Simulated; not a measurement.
# Timings for CHBO: r²SCAN, CCSD(T) and more

CHBO (SMILES [CH]=B[O-]) has 4 atoms, and is taken here with a charge of −1 and with spin multiplicity 2. A run at the CCSD(T)/def2-SVPD level (71 basis functions) took 9.9 s, on 1 thread of an Arm Neoverse V1. Every run below took under a minute.

Neighbour distances: B–O 1.25 Å, B–C 1.47 Å, C–H 1.10 Å. Single points, computed with an electronic-structure code. Settings: unrestricted. Each one ran with 1 thread of an Arm Neoverse V1.

| Method | Basis | Energy (hartree) | Correlation energy (hartree) | Wall time | Notes |
| --- | --- | --- | --- | --- | --- |
| PBE0 | def2-TZVPD (123 functions) | −138.66018 | – | 6.6 s | also forces |
| MP2 | def2-TZVPPD (131 functions) | −138.50824 | −0.47264 | 7.5 s | 3 frozen orbitals |
| CCSD(T) | def2-SVPD (71 functions) | −138.30749 | −0.42876 | 9.9 s | 3 frozen orbitals |

No ratio to PBE0/def2-TZVPD is drawn for MP2/def2-TZVPPD or CCSD(T)/def2-SVPD, since the runs differ in settings.

Another geometry was used too. Neighbour distances: B–O 1.25 Å, B–C 1.43 Å, C–H 1.10 Å. Single point, computed with an electronic-structure code. Settings: def2-SVPD (71 functions); unrestricted; no search from other starts. r²SCAN-D4 took 2.1 s on 1 thread of an Arm Neoverse V1. Result: energy −138.59661 hartree.

The CCSD(T)/def2-SVPD run was launched with `dft run input.yaml --threads 1 --pin off --max-ram 2610MiB --events-out events.jsonl --progress --plain --runs-dir runs`.

Each time is the wall time of a single run on a shared host, where other jobs can slow it. The times of the program are those of a development build of December 2026. Unless noted, its times include a search for a lower state from other starts. Results belong to these settings; their convergence is not shown here.
